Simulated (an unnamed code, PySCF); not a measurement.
CH9BSi2 at 10 levels of theory: results, times and hardware

CH9BSi2 (SMILES B[SiH2]C[SiH3]) has 13 atoms, and is taken here as neutral and with spin multiplicity 1. A run at the CCSD(T)/def2-TZVPP level (272 basis functions) needed 1.7 min in the unnamed code, on 4 threads of an Arm Neoverse V1.

Neighbour distances include: Si–C 1.87 to 1.88 Å, B–Si 2.01 Å, Si–H 1.49 to 1.50 Å, C–H 1.10 Å. Single points, computed with the unnamed code. Each run used 4 threads of an Arm Neoverse V1.

Method     Basis                       Energy (hartree)  Correlation energy (hartree)  HOMO–LUMO gap (eV)  Dipole (D)  Wall time  Notes
PBE-D4     def2-TZVPP (272 functions)  −646.94070        –                             3.39                1.03        2.6 s      also forces
r²SCAN-D4  def2-TZVPP (272 functions)  −647.25366        –                             3.99                1.09        4.8 s      also forces
B3LYP-D4   def2-TZVPP (272 functions)  −647.42931        –                             5.20                1.08        4.7 s      also forces
PBE0-D4    def2-TZVPP (272 functions)  −647.02262        –                             5.59                –           2.9 s
ωB97X-V    def2-TZVPP (272 functions)  −647.24997        –                             10.15               –           8.5 s
B2PLYP     def2-TZVPP (272 functions)  −647.03745        –                             –                   –           5.5 s      12 frozen orbitals
MP2        def2-QZVPP (524 functions)  −646.26127        −0.56816                      –                   –           23 s       12 frozen orbitals
CCSD(T)    def2-TZVPP (272 functions)  −646.29590        −0.62407                      –                   –           1.7 min    12 frozen orbitals

On like hardware and at like settings, r²SCAN-D4/def2-TZVPP took about 1.8 times as long as PBE-D4/def2-TZVPP, and B3LYP-D4/def2-TZVPP about 1.8 times. No ratio to PBE-D4/def2-TZVPP is drawn for the other higher levels, since the runs differ in settings.

Another geometry was used too. Neighbour distances include: Si–C 1.88 to 1.89 Å, B–Si 2.01 Å, Si–H 1.50 to 1.51 Å, C–H 1.10 Å. NMR calculations, computed with PySCF 2.14.0 (with in-house routines). Settings: pcSseg-2 (284 functions); density fitting. Hardware for each run: 1 thread of an Arm Neoverse V1.

Method  Mean C shielding (ppm)  Mean H shielding (ppm)  HOMO–LUMO gap (eV)
PBE     193.3                   26.37                   3.59
B3LYP   192.7                   26.83                   5.42

The CCSD(T)/def2-TZVPP run was launched with:
    dft run in.yaml --threads 4 --pin off --events-out ev --progress --plain --max-ram 10444MiB

Times are wall-clock times, each measured once on a host shared with other jobs, which makes it rough. The unnamed code was a development build of December 2026, and later builds may differ in speed. Unless noted, its times include a search for a lower state from other starts. The results hold for the settings shown, and need not be converged.
